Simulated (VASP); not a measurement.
# Timings for Pt2In: PBE and r²SCAN

The system is a crystal of composition Pt2In. A run at the r²SCAN level (6 atoms, 10×10×10 k mesh) finished in 41 min in VASP, with 1 MPI rank on an AMD EPYC (Zen 5).

Cell: 6 atoms, space group I4/mcm, edges of 5.609 Å, angles of 124.1°, 124.1° and 83.1°, 19.37 Å³ per atom. Single points with forces and stress, computed with VASP 6.6.1. Settings: a 10×10×10 k mesh; no spin polarisation. Each run used 1 MPI rank on an AMD EPYC (Zen 5).

| Method | Basis | Gap (eV) | Pressure (GPa) | Largest force (eV/Å) | Wall time | Notes |
| --- | --- | --- | --- | --- | --- | --- |
| PBE | PAW (In_d, Pt), 500 eV | none | −0.1 | 0.002 | 7.1 min |  |
| r²SCAN | PAW (In_d, Pt), 550 eV | none | −3.9 | 0.043 | 41 min | also fields on a grid |

No cost ratio is given, since the runs differ in settings. The time of r²SCAN includes a first step with PBE, which took 7.9 min.

Each step of the r²SCAN run was launched with `mpirun -np 1 vasp_std > vasp.out`.

Each time is the wall time of a single run on a host shared with other jobs, which makes it rough. Results belong to these settings; their convergence is not shown here.
